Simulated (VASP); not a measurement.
Lu3AlN4 at 3 levels of theory: results, times and hardware

The system is a crystal of composition Lu3AlN4. A run at the r²SCAN level (8 atoms, 10×6×6 k mesh) needed 3.0 min in VASP, with 8 MPI ranks on an Intel Xeon Platinum 8488C (Sapphire Rapids). Every run below took under ten minutes.

Cell: 8 atoms, space group Pmmm, edges of 3.262, 4.703 and 6.522 Å, angles of 90°, 12.50 Å³ per atom. Single points with forces and stress, computed with VASP 6.6.1. Settings: plane waves to 520 eV with PAW (Al, Lu, N); no spin polarisation.

Method  k mesh  Gap (eV)  Pressure (GPa)  Largest force (eV/Å)  Wall time  Hardware
PBE     7×5×4   0.22      0.1             0.011                 8.3 min    1 MPI rank, Intel Xeon Platinum 8488C (Sapphire Rapids)
PBEsol  10×6×6  0.09      −6.0            0.111                 3.2 min    4 MPI ranks, Intel Xeon Platinum 8488C (Sapphire Rapids)
r²SCAN  10×6×6  0.57      −3.1            0.079                 3.0 min    8 MPI ranks, Intel Xeon Platinum 8488C (Sapphire Rapids)

No ratio to PBE is drawn for r²SCAN, since the runs differ in hardware and settings. From PBEsol to r²SCAN the gap goes from 0.09 to 0.57 eV. A busy host probably lengthened the run of PBE.

The r²SCAN run was launched with:
    mpirun -np 8 vasp_std > vasp.out

Times are wall-clock times, each measured once on a shared host, where other jobs can slow it. Gaps are read on the k mesh, which can miss the band edges. The results hold for the settings shown, and need not be converged.
